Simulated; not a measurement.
# Timings for CH5OSi: PBE, CCSD(T) and more

CH5OSi has 8 atoms, and is taken here with a charge of +1 and with spin multiplicity 1. A run at the CCSD(T)/def2-TZVP level (129 basis functions) finished in 14 s, on 1 thread of an Arm Neoverse V1. Every run below took under a minute.

Neighbour distances include: Si–O 1.59 Å, Si–C 1.81 Å, Si–H 1.47 Å, O–H 0.97 Å. Single points, computed with an electronic-structure code. Settings: def2-TZVP (129 functions). Hardware for each run: 1 thread of an Arm Neoverse V1.

| Method | Energy (hartree) | Correlation energy (hartree) | Wall time | Notes |
| --- | --- | --- | --- | --- |
| PBE | −405.35412 | – | 2.0 s |  |
| HF | −404.41714 | – | 0.99 s |  |
| B3LYP | −405.67001 | – | 2.7 s |  |
| ωB97M-V | −405.57291 | – | 9.9 s |  |
| MP2 | −404.91849 | −0.50135 | 1.6 s | 7 frozen orbitals |
| CCSD(T) | −404.96683 | −0.54968 | 14 s | 7 frozen orbitals |

With matching settings and hardware, B3LYP took about 1.3 times as long as PBE, and MP2 about 0.76 times. A ratio under one can come from fewer iterations or a quieter host. No ratio to PBE is drawn for ωB97M-V or CCSD(T), since the runs differ in settings. MP2 gives 91 % of the correlation energy of CCSD(T).

Neighbour distances at the start include: Si–O 1.57 Å, Si–C 1.87 Å, Si–H 1.44 Å, O–H 0.96 Å. Geometry optimisations, computed with an electronic-structure code.

| Method | Basis | Energy (hartree) | Wall time | Hardware |
| --- | --- | --- | --- | --- |
| r²SCAN | def2-SVP (71 functions) | −405.30617 | 23 s | 1 thread, Intel Xeon Platinum 8259CL (Cascade Lake) |
| PBE0-D4 | def2-TZVP (129 functions) | −405.39168 | 14 s | 2 threads, Arm Neoverse V2 |

No cost ratio is given, since the runs differ in hardware and settings.

The CCSD(T)/def2-TZVP run was launched with `dft run run.yaml --threads 1 --pin off --max-ram 3480MiB --events-out events.jsonl --progress --plain --runs-dir runs`.

Each time is the wall time of a single run on a shared host, where other jobs can slow it. The program was a development build of December 2026, and later builds may differ in speed. Unless noted, its times include a search for a lower state from other starts. Results belong to these settings; their convergence is not shown here.
